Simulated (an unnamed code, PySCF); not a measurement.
# How long does PBE0 take for C2H6BFN2?

C2H6BFN2 (SMILES C[NH2+][BH-](F)C#N) has 12 atoms, and is taken here as neutral and with spin multiplicity 1. An NMR calculation at the PBE0/pcSseg-1 level (132 basis functions) needed 11 s in PySCF, on 1 thread of an Intel Xeon Platinum 8488C (Sapphire Rapids).

Neighbour distances include: B–F 1.39 Å, C–N 1.15 to 1.46 Å, B–N 1.67 Å, B–C 1.56 Å. NMR calculations, run with PySCF 2.14.0 (with in-house routines). Settings: density fitting. Each run used 1 thread of an Intel Xeon Platinum 8488C (Sapphire Rapids).

| Method | Basis | Mean C shielding (ppm) | Mean H shielding (ppm) | HOMO–LUMO gap (eV) | Wall time | Notes |
| --- | --- | --- | --- | --- | --- | --- |
| KT3 | pcSseg-0 (66 functions) | 112.4 | 30.36 | 6.36 | 12 s | also field gradients |
| PBE0 | pcSseg-1 (132 functions) | 106.8 | 28.82 | 8.63 | 11 s | also field gradients |
| WP04 | def2-SVP (114 functions) | 116.4 | 29.38 | 8.15 | 6.8 s |  |

No ratio to KT3/pcSseg-0 is drawn for PBE0/pcSseg-1 or WP04/def2-SVP, since the runs differ in settings.

Neighbour distances include: B–F 1.39 Å, C–N 1.15 to 1.46 Å, B–N 1.67 Å, B–C 1.56 Å. Single point, computed with the unnamed code. Settings: def2-SVP (114 functions); no search from other starts. r²SCAN-D4 result: energy −313.68101 hartree.

The r²SCAN-D4/def2-SVP run was launched with `dft run input.yaml --threads 2 --pin off --max-ram 4350MiB --events-out events.jsonl --progress --plain --runs-dir runs`.

Times are wall-clock times, each measured once on a shared host, where other jobs can slow it. The unnamed code was a development build of December 2026. The results hold for the settings shown, and need not be converged.
